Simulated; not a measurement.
Timings for CH4AlB: PBE, CCSD(T) and more

CH4AlB has 7 atoms, and is taken here as neutral and with spin multiplicity 1. A run at the CCSD(T)/def2-TZVPP level (160 basis functions) took 11 s, on 2 threads of an Arm Neoverse V2.

Neighbour distances include: Al–C 2.12 Å, Al–B 1.95 Å, B–C 1.46 Å, Al–H 1.59 Å. Single points, computed with an electronic-structure code. Settings: def2-TZVPP (160 functions). Each run used 2 threads of an Arm Neoverse V2.

Method     Energy (hartree)  Correlation energy (hartree)  HOMO–LUMO gap (eV)  Wall time  Notes
PBE-D4     −307.51213        –                             –                   1.2 s
r²SCAN-D4  −307.67429        –                             –                   2.7 s
B3LYP-D4   −307.78255        –                             –                   1.9 s
PBE0-D4    −307.54452        –                             5.52                1.8 s
ωB97M-V    −307.68708        –                             –                   5.5 s
CCSD(T)    −307.14422        −0.40559                      –                   11 s       7 frozen orbitals

On like hardware and at like settings, r²SCAN-D4 took about 2.2 times as long as PBE-D4, ωB97M-V about 4.6 times and CCSD(T) about 9.2 times.

The CCSD(T) run was launched with:
    dft run in.yaml --threads 2 --pin off --events-out ev --progress --plain --max-ram 4352MiB

Each time is the wall time of a single run on a host shared with other jobs, which makes it rough. The times of the program are those of a development build of December 2026. Unless noted, its times include a search for a lower state from other starts. Results belong to these settings; their convergence is not shown here.
